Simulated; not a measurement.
# Cr2TeO2: results and run times by method

The system is a crystal of composition Cr2TeO2. A run at the r²SCAN level (5 atoms, 12×12×12 k mesh) needed 4.2 min, on 1 thread of an Intel Xeon Platinum 8488C (Sapphire Rapids). Every run below took under five minutes.

Cell: 5 atoms, space group Immm, edges of 6.476 Å, angles of 149.3°, 145.5° and 46.8°, 15.64 Å³ per atom. Single points with forces, stress and populations, computed with an electronic-structure code. Settings: a 12×12×12 k mesh; spin-polarised. Each one ran with 1 thread of an Intel Xeon Platinum 8488C (Sapphire Rapids).

| Method | Basis | Gap (eV) | Pressure (GPa) | Largest force (eV/Å) | Net moment (μB) | Wall time | Notes |
| --- | --- | --- | --- | --- | --- | --- | --- |
| PBE | PAW, 420 eV | none | 0.0 | 0.003 | 6.06 | 2.9 min | started from an earlier run; also bands on a path, DOS and Bader charges |
| r²SCAN | PAW, 500 eV | none | −1.6 | 0.267 | 6.05 | 4.2 min |  |

No cost ratio is given, since the runs differ in settings.

The r²SCAN run was launched with `dft run input.yaml --threads 1 --pin off --max-ram 2560MiB --backend cpu --events-out ev --progress --plain --runs-dir out`.

Times are wall-clock times, each measured once on a host shared with other jobs, which makes it rough. The program was a development build of December 2026, and later builds may differ in speed. With spin, its times can include a search for a lower state. Some runs may not have reached the lowest state. The results hold for the settings shown, and need not be converged.
